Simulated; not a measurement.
# How long does HSE06 take for Mg107BiO108?

The system is a supercell of composition Mg107BiO108 with a charge of +1 per cell. A run at the HSE06 level (216 atoms, 1×1×1 shifted k mesh) took 3.9 min, on one NVIDIA GB300 GPU and 8 threads of an Arm Neoverse V2.

Cell: 216 atoms, edges of 12.643 Å, angles of 90°, 9.36 Å³ per atom. Single point with forces, populations and analysis of states, run with an electronic-structure code. Settings: plane waves to 420 eV with PAW; a 1×1×1 shifted k mesh; no spin polarisation; symmetry off. HSE06 took 3.9 min on one NVIDIA GB300 GPU and 8 threads of an Arm Neoverse V2. Result: gap 5.43 eV, largest force 0.137 eV/Å.

Starting cell: 216 atoms, edges of 12.643 Å, angles of 90°, 9.36 Å³ per atom. Its atoms' positions may differ from those above. Relaxation of the atoms, computed with an electronic-structure code. Further output: populations. Settings: plane waves to 420 eV with PAW; a 1×1×1 shifted k mesh; no spin polarisation; symmetry off. PBEsol took 20 s on one NVIDIA GB300 GPU and 8 threads of an Arm Neoverse V2. Result: gap 4.07 eV.

The HSE06 run was launched with `dft run in.yaml --threads 8 --pin off --max-ram 118750MiB --runs-dir r --events-out ev --progress --plain --backend cuda --devices 0,`.

Each time is the wall time of a single run on a host shared with other jobs, which makes it rough. Other jobs may have used the GPU too. The program was a development build of December 2026, and later builds may differ in speed. Gaps lie between the cell's highest filled and lowest empty level on the k mesh. The results hold for the settings shown, and need not be converged.
